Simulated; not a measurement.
# What HF and r²SCAN cost for C6H5Br

C6H5Br (SMILES BrC1=CC2C3C1C23) has 12 atoms, and is taken here as neutral and with spin multiplicity 1. A run at the r²SCAN-D4/def2-SVP level (141 basis functions) took 2.3 s, on 4 threads of an Arm Neoverse V1. Every run below took under ten seconds.

Neighbour distances: C–Br 1.87 Å, C–C 1.33 to 1.52 Å, C–H 1.07 to 1.08 Å. Single points, run with an electronic-structure code. Hardware for each run: 4 threads of an Arm Neoverse V1.
- r²SCAN-D4 (def2-SVP, 141 functions; no search from other starts): 2.3 s; energy −2805.06088 hartree
- HF (STO-3G, 53 functions): 0.22 s; energy −2771.87991 hartree

No ratio is drawn from the two times, since the runs differ in settings.

The r²SCAN-D4/def2-SVP run was launched with `dft run input.yaml --threads 4 --pin off --max-ram 7830MiB --events-out events.jsonl --progress --plain --runs-dir runs`.

Times are wall-clock times, each measured once on a shared host, where other jobs can slow it. The times of the program are those of a development build of December 2026. Unless noted, its times include a search for a lower state from other starts. The results hold for the settings shown, and need not be converged.
